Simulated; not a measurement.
KSi32C32: results and run times by method

The system is a supercell of composition KSi32C32. A run at the HSE06 level (65 atoms, 1×1×1 shifted k mesh) needed 24 s, on one NVIDIA H100 GPU and 4 threads of an AMD EPYC 7R13 (Zen 3). Every run below took under a minute.

Cell: 65 atoms, edges of 8.714 Å, angles of 90°, 10.18 Å³ per atom. Single point with forces, populations and analysis of states, run with an electronic-structure code. Settings: plane waves to 420 eV with PAW; a 1×1×1 shifted k mesh; spin-polarised; symmetry off. HSE06 took 24 s on one NVIDIA H100 GPU and 4 threads of an AMD EPYC 7R13 (Zen 3). Result: largest force 0.110 eV/Å.

At one k point in this cell, the results of HSE06 may be off.

Starting cell: 65 atoms, edges of 8.714 Å, angles of 90°, 10.18 Å³ per atom. Its atoms' positions may differ from those above. Relaxation of the atoms, computed with an electronic-structure code. Further output: populations. Settings: plane waves to 420 eV with PAW; a 1×1×1 shifted k mesh; spin-polarised; symmetry off. PBEsol took 8.3 s on one NVIDIA H100 GPU and 4 threads of an AMD EPYC 7R13 (Zen 3). Result: gap 0.15 eV, net moment 1.00 μB.

The HSE06 run was launched with:
    dft run in.yaml --threads 4 --pin off --max-ram 42750MiB --runs-dir r --events-out ev --progress --plain --backend cuda --devices 0, --max-vram 37GiB

Each time is the wall time of a single run on a shared host, where other jobs can slow it. Other jobs may have used the GPU too. The times of the program are those of a development build of December 2026. With spin, its times can include a search for a lower state. Gaps lie between the cell's highest filled and lowest empty level on the k mesh. The 1×1×1 mesh is coarse, and a denser one would cost more. Some runs may not have reached the lowest state. The results hold for the settings shown, and need not be converged.
